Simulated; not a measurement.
What PBE and B2PLYP cost for HfH2

HfH2 has 3 atoms, and is taken here with a charge of +1 and with spin multiplicity 4, which need not be its ground state. A run at the B2PLYP/def2-QZVPP level (141 basis functions) needed 17 s, on one NVIDIA H100 GPU and 2 threads of an AMD EPYC 7R13 (Zen 3). Every run below took under a minute.

Neighbour distances: Hf–H 1.96 Å. Single points, run with an electronic-structure code. Settings: unrestricted; core potential.

Method   Basis                       Energy (hartree)  Correlation energy (hartree)  Wall time  Hardware                                            Notes
BLYP     def2-TZVP (52 functions)    −48.70990         –                             11 s       1 thread, Arm Neoverse V2
PBE      def2-TZVP (52 functions)    −48.73866         –                             10 s       1 thread, Arm Neoverse V2
r²SCAN   def2-TZVP (52 functions)    −48.74973         –                             43 s       1 thread, Arm Neoverse V2
HF       def2-TZVP (52 functions)    −48.21533         –                             0.87 s     1 thread, Arm Neoverse V2
B3LYP    def2-TZVP (52 functions)    −48.74942         –                             5.5 s      1 thread, Arm Neoverse V2
PBE0     def2-TZVP (52 functions)    −48.70850         –                             7.0 s      1 thread, Arm Neoverse V2
ωB97M-V  def2-TZVP (52 functions)    −48.62267         –                             33 s       1 thread, Arm Neoverse V2
B2PLYP   def2-TZVP (52 functions)    −48.54789         –                             6.5 s      1 thread, Arm Neoverse V2                           4 frozen orbitals
B2PLYP   def2-QZVPP (141 functions)  −48.55430         –                             17 s       1 × NVIDIA H100 + 2 threads, AMD EPYC 7R13 (Zen 3)  4 frozen orbitals
RPA@PBE  def2-TZVP (52 functions)    −48.36541         −0.16439                      18 s       1 thread, Arm Neoverse V2                           4 frozen orbitals

No ratio to PBE/def2-TZVP is drawn for the higher levels, because of different hardware or settings or searches for a lower state.

The B2PLYP/def2-QZVPP run was launched with:
    dft run in.yaml --threads 2 --pin off --events-out ev --progress --plain --max-ram 24576MiB --backend cuda --devices 0, --max-vram 18GiB

Each time is the wall time of a single run on a host shared with other jobs, which makes it rough. Other jobs may have used the GPU too. The program was a development build of December 2026, and later builds may differ in speed. Unless noted, its times include a search for a lower state from other starts. The results hold for the settings shown, and need not be converged.
